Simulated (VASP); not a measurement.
# Timings for TlBiTe2: PBE, PBE0 and more

The system is a crystal of composition TlBiTe2. A run at the PBE0 level (4 atoms, 4×4×4 k mesh) needed 36 min in VASP, with 4 MPI ranks on an AMD EPYC 7R13 (Zen 3).

Cell: 4 atoms, space group P4/mmm, edges of 4.560, 4.560 and 6.446 Å, angles of 90°, 33.51 Å³ per atom. Single points with forces and stress, computed with VASP 6.6.1. Settings: a 4×4×4 k mesh; no spin polarisation.
- PBE (plane waves to 520 eV with PAW (Bi_d, Te, Tl_d); also fields on a grid): 51 s with 1 MPI rank on an Intel Xeon Platinum 8488C (Sapphire Rapids); no gap, pressure 0.7 GPa
- r²SCAN (plane waves to 520 eV with PAW (Bi_d, Te, Tl_d); also fields on a grid): 2.6 min with 1 MPI rank on an Intel Xeon Platinum 8488C (Sapphire Rapids); no gap, pressure 0.0 GPa
- PBE0 (plane waves to 400 eV with PAW (Bi_d, Te, Tl_d)): 36 min with 4 MPI ranks on an AMD EPYC 7R13 (Zen 3); no gap, pressure −1.0 GPa

No ratio to PBE is drawn for r²SCAN or PBE0, since the runs differ in hardware or settings. The times of r²SCAN and PBE0 include a first step with PBE, which took 34 s and 29 s.

Each step of the PBE0 run was launched with `mpirun -np 4 vasp_std > vasp.out`.

Each time is the wall time of a single run on a shared host, where other jobs can slow it. Results belong to these settings; their convergence is not shown here.
